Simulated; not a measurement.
# MgSiH2ClF at 6 levels of theory: results, times and hardware

MgSiH2ClF has 6 atoms, and is taken here as neutral and with spin multiplicity 1. A run at the CCSD(T)/def2-TZVPP level (175 basis functions) needed 78 s, on 2 threads of an Arm Neoverse V1.

Neighbour distances: Mg–Cl 2.21 Å, Mg–Si 2.62 Å, Si–H 1.53 Å, F–H 0.93 Å. No bond of normal length joins HF and MgSiHCl, which come within 2.33 Å. Single points, run with an electronic-structure code. Settings: def2-TZVPP (175 functions). Each run used 2 threads of an Arm Neoverse V1.
- PBE-D4: 2.1 s; energy −1050.34390 hartree
- r²SCAN-D4: 4.8 s; energy −1050.76717 hartree
- B3LYP-D4: 2.9 s; energy −1050.96381 hartree
- PBE0-D4: 3.0 s; energy −1050.42417 hartree, HOMO–LUMO gap 3.23 eV
- ωB97M-V: 12 s; energy −1050.81587 hartree
- CCSD(T) (12 frozen orbitals): 78 s; energy −1049.55270 hartree, correlation energy −0.82608 hartree

With matching settings and hardware, r²SCAN-D4 took about 2.3 times as long as PBE-D4, ωB97M-V about 5.6 times and CCSD(T) about 38 times.

The CCSD(T) run was launched with `dft run in.yaml --threads 2 --pin off --events-out ev --progress --plain --max-ram 4352MiB`.

Each time is the wall time of a single run on a host shared with other jobs, which makes it rough. The times of the program are those of a development build of December 2026. Unless noted, its times include a search for a lower state from other starts. Results belong to these settings; their convergence is not shown here.
